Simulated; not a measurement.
# The cost of calculations on SnHOBrClF

SnHOBrClF has 6 atoms, and is taken here with a charge of +1 and with spin multiplicity 2. A run at the MP2/def2-SVP level (109 basis functions) needed 2.2 min, on 1 thread of an Arm Neoverse V2.

Neighbour distances include: Sn–Br 2.44 Å, Sn–Cl 2.28 Å, Sn–F 1.90 Å, Sn–O 1.93 Å. Single points, computed with an electronic-structure code. Settings: def2-SVP (109 functions); unrestricted; core potential. Each one ran with 1 thread of an Arm Neoverse V2.
- PBE: 93 s; energy −3422.70546 hartree
- SVWN5: 34 s; energy −3416.92345 hartree
- HF: 92 s; energy −3419.26956 hartree
- MP2 (20 frozen orbitals): 2.2 min; energy −3420.06223 hartree, correlation energy −0.79267 hartree

No ratio to PBE is drawn for MP2, because of searches for a lower state.

The MP2 run was launched with `dft run molecule.yaml --threads 1 --pin off --max-ram 2610MiB --events-out events.jsonl --progress --plain --runs-dir runs`.

Each time is the wall time of a single run on a shared host, where other jobs can slow it. The program was a development build of December 2026, and later builds may differ in speed. Unless noted, its times include a search for a lower state from other starts. The results hold for the settings shown, and need not be converged.
